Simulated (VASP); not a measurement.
# What PBE and HSE06 cost for CmF3

The system is a crystal of composition CmF3. A run at the HSE06 level (4 atoms, 4×4×4 k mesh) needed 32 min in VASP, with 4 MPI ranks on an Intel Xeon Platinum 8559C (Emerald Rapids).

Cell: 4 atoms, space group Pm-3m, edges of 4.605 Å, angles of 90°, 24.41 Å³ per atom. Single points, computed with VASP 6.6.1.
- PBE+U (plane waves to 600 eV with PAW (Cm, F); 6×6×6 mesh; U = 4 eV on Cm; no spin polarisation): 66 s with 1 MPI rank on an Intel Xeon; no gap, pressure −3.1 GPa
- HSE06 (plane waves to 520 eV with PAW (Cm, F); 4×4×4 mesh; spin-polarised; also populations): 32 min with 4 MPI ranks on an Intel Xeon Platinum 8559C (Emerald Rapids); gap 5.66 eV, pressure −1.5 GPa, net moment 7.00 μB

No cost ratio is given, since the runs differ in hardware and settings. The time of HSE06 includes a first step with PBE, which took 30 s.

Each step of the HSE06 run was launched with `mpirun -np 4 vasp_std > vasp.out`.

Times are wall-clock times, each measured once on a host shared with other jobs, which makes it rough. Gaps are read on the k mesh, which can miss the band edges. Some runs may not have reached the lowest state. Results belong to these settings; their convergence is not shown here.
